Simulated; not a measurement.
# CuPHOF3: results and run times by method

CuPHOF3 (SMILES [OH][Cu-][P+](F)(F)F) has 7 atoms, and is taken here as neutral and with spin multiplicity 1. A run at the CCSD(T)/def2-TZVPP level (244 basis functions) took 5.5 min, on 4 threads of an Arm Neoverse V1. Every run below took under ten minutes.

Neighbour distances: Cu–P 2.09 Å, Cu–O 1.77 Å, P–F 1.55 Å, O–H 0.96 Å. Single points, computed with an electronic-structure code. Hardware for each run: 4 threads of an Arm Neoverse V1.

| Method | Basis | Energy (hartree) | Correlation energy (hartree) | HOMO–LUMO gap (eV) | Dipole (D) | Wall time | Notes |
| --- | --- | --- | --- | --- | --- | --- | --- |
| LDA | def2-TZVPP (244 functions) | −2351.15181 | – | 3.31 | – | 1.4 s |  |
| revPBE-D4 | def2-TZVPP (244 functions) | −2357.29405 | – | 3.37 | – | 2.5 s |  |
| B97M-V | def2-TZVPP (244 functions) | −2357.01083 | – | 3.69 | – | 11 s |  |
| r²SCAN-D4 | def2-TZVPP (244 functions) | −2357.38652 | – | 3.72 | 3.13 | 6.0 s | also forces |
| CAM-B3LYP-D4 | def2-TZVPP (244 functions) | −2357.60237 | – | 8.02 | – | 4.9 s |  |
| HSE06-D4 | def2-TZVPP (244 functions) | −2356.80708 | – | 4.72 | – | 4.5 s |  |
| PBE0-D4 | def2-TZVPP (244 functions) | −2356.83198 | – | 5.51 | – | 4.2 s |  |
| PBE-QIDH | def2-TZVPP (244 functions) | −2356.44676 | – | – | – | 9.0 s | 18 frozen orbitals |
| MP2 | def2-QZVPP (428 functions) | −2355.64307 | −1.84302 | – | – | 30 s | 18 frozen orbitals |
| RPA@PBE | def2-TZVPP (244 functions) | −2355.98251 | −2.37971 | – | – | 9.5 s | 18 frozen orbitals |
| CCSD(T) | def2-TZVPP (244 functions) | −2355.41142 | −1.68251 | – | – | 5.5 min | 18 frozen orbitals |

On like hardware and at like settings, PBE-QIDH/def2-TZVPP took about 6.4 times as long as LDA/def2-TZVPP, RPA@PBE/def2-TZVPP about 6.8 times and CCSD(T)/def2-TZVPP about 240 times. No ratio to LDA/def2-TZVPP is drawn for r²SCAN-D4/def2-TZVPP or MP2/def2-QZVPP, since the runs differ in settings.

The CCSD(T)/def2-TZVPP run was launched with `dft run in.yaml --threads 4 --pin off --events-out ev --progress --plain --max-ram 10444MiB`.

Times are wall-clock times, each measured once on a shared host, where other jobs can slow it. The program was a development build of December 2026, and later builds may differ in speed. Unless noted, its times include a search for a lower state from other starts. The results hold for the settings shown, and need not be converged.
